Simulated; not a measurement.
# How long does PBE0 take for Al2As2?

Al2As2 has 4 atoms, and is taken here with a charge of −1 and with spin multiplicity 2. A run at the PBE0-D4/def2-TZVPD level (194 basis functions) finished in 9.5 s, on 4 threads of an Intel Xeon Platinum 8259CL (Cascade Lake).

Neighbour distances: Al–As 2.40 Å, Al–Al 2.57 Å. Single points, computed with an electronic-structure code. Settings: def2-TZVPD (194 functions); unrestricted; no search from other starts. Hardware for each run: 4 threads of an Intel Xeon Platinum 8259CL (Cascade Lake).
- PBE-D4 (started from an earlier run): 6.0 s; energy −4955.82135 hartree
- r²SCAN-D4 (started from an earlier run): 10 s; energy −4956.68187 hartree
- PBE0-D4: 9.5 s; energy −4955.98401 hartree

No ratio to PBE-D4 is drawn for r²SCAN-D4 or PBE0-D4, because of different settings or a start from an earlier run.

The PBE0-D4 run was launched with `dft run in.yaml --threads 4 --pin off --events-out ev --progress --plain --max-ram 4787MiB`.

Each time is the wall time of a single run on a shared host, where other jobs can slow it. The times of the program are those of a development build of December 2026. Results belong to these settings; their convergence is not shown here.
